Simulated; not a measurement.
# How long does r²SCAN take for NbPb?

The system is a periodic cell of composition NbPb. A relaxation of cell and atoms at the r²SCAN level (2 atoms, 12×12×12 k mesh) took 1.8 min, on 1 thread of an Arm Neoverse V1. Every run below took under five minutes.

Starting cell: 2 atoms, edges of 3.438, 3.438 and 3.536 Å, angles of 90°, 20.89 Å³ per atom. Relaxation of cell and atoms, computed with an electronic-structure code. Settings: plane waves to 500 eV with PAW; a 12×12×12 k mesh; no spin polarisation. r²SCAN took 1.8 min on 1 thread of an Arm Neoverse V1. Result: relaxed volume 20.91 Å³/atom, no gap.

Starting cell: 2 atoms, space group P4/mmm, edges of 3.398, 3.398 and 3.525 Å, angles of 90°, 20.35 Å³ per atom. Relaxation of cell and atoms, run with an electronic-structure code. Settings: plane waves to 420 eV with PAW; a 12×12×12 k mesh; no spin polarisation. PBEsol took 37 s on 1 thread of an Intel Xeon Platinum 8175M (Skylake). Result: relaxed volume 20.38 Å³/atom, no gap.

The r²SCAN run was launched with `dft run input.yaml --threads 1 --pin off --max-ram 2560MiB --backend cpu --events-out ev --progress --plain --runs-dir out`.

Each time is the wall time of a single run on a host shared with other jobs, which makes it rough. The times of the program are those of a development build of December 2026. The results hold for the settings shown, and need not be converged.
